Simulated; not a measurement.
# C2H8GeO2Si: results and run times by method

C2H8GeO2Si (SMILES C1C[O][GeH2][SiH2]O1) has 14 atoms, and is taken here as neutral and with spin multiplicity 1. A run at the r²SCAN-D4/def2-SVP level (146 basis functions) took 3.9 s, on 2 threads of an Intel Xeon at 2.7 GHz. Every run below took under ten seconds.

Neighbour distances include: Ge–Si 2.35 Å, Ge–O 1.81 Å, Si–O 1.62 Å, C–O 1.40 Å. Single points, computed with an electronic-structure code. Each one ran with 2 threads of an Intel Xeon at 2.7 GHz.

| Method | Basis | Energy (hartree) | HOMO–LUMO gap (eV) | Wall time | Notes |
| --- | --- | --- | --- | --- | --- |
| r²SCAN-D4 | def2-SVP (146 functions) | −2597.31257 | 4.64 | 3.9 s | no search from other starts |
| HF | STO-3G (55 functions) | −2564.56783 | – | 0.81 s |  |

No cost ratio is given, since the runs differ in settings.

The r²SCAN-D4/def2-SVP run was launched with `dft run input.yaml --threads 2 --pin off --max-ram 5220MiB --events-out events.jsonl --progress --plain --runs-dir runs`.

Each time is the wall time of a single run on a host shared with other jobs, which makes it rough. The program was a development build of December 2026, and later builds may differ in speed. Unless noted, its times include a search for a lower state from other starts. The results hold for the settings shown, and need not be converged.
